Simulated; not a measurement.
# How long does r²SCAN take for TaCu14?

The system is a supercell of composition TaCu14. A run at the r²SCAN level (15 atoms, 4×4×4 k mesh) finished in 49 s, on 8 threads of an Arm Neoverse V2. Every run below took under a minute.

Cell: 15 atoms, edges of 6.288 Å, angles of 109.5°, 12.76 Å³ per atom. Single points with forces, run with an electronic-structure code. Settings: a 4×4×4 k mesh; no spin polarisation. Each run used 8 threads of an Arm Neoverse V2.
- LDA (plane waves to 420 eV with PAW (an earlier set)): 35 s; no gap, largest force 0.174 eV/Å
- PBEsol (plane waves to 420 eV with PAW (an earlier set)): 42 s; no gap, largest force 0.090 eV/Å
- r²SCAN (plane waves to 500 eV with PAW (an earlier set)): 49 s; no gap, largest force 0.059 eV/Å

No ratio to LDA is drawn for r²SCAN, since the runs differ in settings.

The r²SCAN run was launched with `dft run input.yaml --threads 8 --pin off --max-ram 18841MiB --backend cpu --events-out ev --progress --plain --runs-dir out`.

Each time is the wall time of a single run on a shared host, where other jobs can slow it. The times of the program are those of a development build of December 2026. The results hold for the settings shown, and need not be converged.
